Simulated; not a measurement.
# How long does CAM-B3LYP take for C2H5FSi?

C2H5FSi has 9 atoms, and is taken here with a charge of +1 and with spin multiplicity 2. A run at the CAM-B3LYP/aug-pcseg-2 level (303 basis functions) took 13 s, on 2 threads of an Arm Neoverse V2.

Neighbour distances include: Si–C 1.88 Å, C–F 1.35 Å, C–C 1.32 Å, Si–H 1.48 Å. Single point with forces, run with an electronic-structure code. Settings: 6-31G (50 functions); unrestricted. revPBE0 took 1.6 s on 2 threads of an Arm Neoverse V2. Result: energy −467.91652 hartree.

Another geometry was used too. Neighbour distances include: Si–C 1.72 Å, C–F 1.61 Å, C–C 1.42 Å, Si–H 1.27 to 1.43 Å. The geometry need not be a minimum. Single point, computed with an electronic-structure code. Settings: aug-pcseg-2 (303 functions); unrestricted; density fitting. CAM-B3LYP took 13 s on 2 threads of an Arm Neoverse V2. Result: energy −468.05332 hartree.

The CAM-B3LYP/aug-pcseg-2 run was launched with `dft run in.yaml --threads 2 --pin off --events-out ev --progress --plain --max-ram 4352MiB`.

Times are wall-clock times, each measured once on a host shared with other jobs, which makes it rough. The program was a development build of December 2026, and later builds may differ in speed. Unless noted, its times include a search for a lower state from other starts. The results hold for the settings shown, and need not be converged.
